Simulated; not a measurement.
# Ir7: results and run times by method

The system is a slab of composition Ir7. A run at the r²SCAN level (7 atoms, 16×16×1 k mesh) took 9.2 s, on 4 threads of an Intel Xeon Platinum 8488C (Sapphire Rapids). Every run below took under five minutes.

Cell: 7 atoms, edges of 2.715, 2.715 and 29.302 Å, angles of 90°, 90° and 60°. Single points, run with an electronic-structure code. Settings: a 16×16×1 k mesh. Hardware for each run: 4 threads of an Intel Xeon Platinum 8488C (Sapphire Rapids).

| Method | Basis | Gap (eV) | Wall time | Notes |
| --- | --- | --- | --- | --- |
| LDA | PAW, 420 eV | none | 4.9 s | no spin polarisation |
| PBE+SOC | fully relativistic PAW, 420 eV | none | 84 s | noncollinear spin; also fields on a grid |
| r²SCAN | PAW, 500 eV | none | 9.2 s | no spin polarisation |

No ratio to PBE+SOC is drawn for r²SCAN, since the runs differ in settings.

The r²SCAN run was launched with `dft run input.yaml --threads 4 --pin off --max-ram 11264MiB --backend cpu --events-out ev --progress --plain --runs-dir out`.

Each time is the wall time of a single run on a host shared with other jobs, which makes it rough. The times of the program are those of a development build of December 2026. With spin, its times can include a search for a lower state. The results hold for the settings shown, and need not be converged.
